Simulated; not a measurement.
# CHAlBCu: results and run times by method

CHAlBCu (SMILES [Cu][Al]1[B]=[CH]1) has 5 atoms, and is taken here as neutral and with spin multiplicity 1. A run at the r²SCAN-D4/def2-SVP level (82 basis functions) took 7.8 s, on 1 thread of an AMD EPYC (Zen 3). Every run below took under a minute.

Neighbour distances include: Cu–Al 2.37 Å, Al–C 2.06 Å, Al–B 1.94 Å, B–C 1.40 Å. Single points, computed with an electronic-structure code. Each run used 1 thread of an AMD EPYC (Zen 3).

| Method | Basis | Energy (hartree) | Wall time | Notes |
| --- | --- | --- | --- | --- |
| r²SCAN-D4 | def2-SVP (82 functions) | −1945.95854 | 7.8 s | no search from other starts |
| HF | STO-3G (38 functions) | −1921.47874 | 16 s |  |

No ratio is drawn from the two times, since the runs differ in settings. A busy host probably lengthened the run of HF/STO-3G.

The r²SCAN-D4/def2-SVP run was launched with `dft run input.yaml --threads 1 --pin off --max-ram 2610MiB --events-out events.jsonl --progress --plain --runs-dir runs`.

Times are wall-clock times, each measured once on a host shared with other jobs, which makes it rough. The times of the program are those of a development build of December 2026. Unless noted, its times include a search for a lower state from other starts. The results hold for the settings shown, and need not be converged.
